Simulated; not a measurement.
# Timings for NaHCl: ωB97X-V and CCSD(T)

NaHCl has 3 atoms, and is taken here with a charge of −1 and with spin multiplicity 1. A run at the CCSD(T)/def2-TZVPD level (84 basis functions) needed 17 s, on 1 thread of an Arm Neoverse V2. Every run below took under a minute.

Neighbour distances: Na–Cl 3.23 Å, Na–H 2.13 Å. Single point with forces, run with an electronic-structure code. Settings: def2-TZVPD (84 functions). CCSD(T) took 17 s on 1 thread of an Arm Neoverse V2. Result: energy −622.43311 hartree, correlation energy −0.42884 hartree.

Another geometry was used too. Neighbour distances: Na–Cl 2.37 Å, Na–H 1.58 Å. Single point with forces, computed with an electronic-structure code. Settings: def2-SVPD (53 functions). ωB97X-V took 10 s on 1 thread of an Intel Xeon at 2.5 GHz (Skylake/Cascade Lake). Result: energy −622.83238 hartree.

The CCSD(T)/def2-TZVPD run was launched with `dft run input.yaml --threads 1 --pin off --max-ram 2560MiB --backend cpu --events-out ev --progress --plain --runs-dir out`.

Each time is the wall time of a single run on a host shared with other jobs, which makes it rough. The times of the program are those of a development build of December 2026. Unless noted, its times include a search for a lower state from other starts. The results hold for the settings shown, and need not be converged.
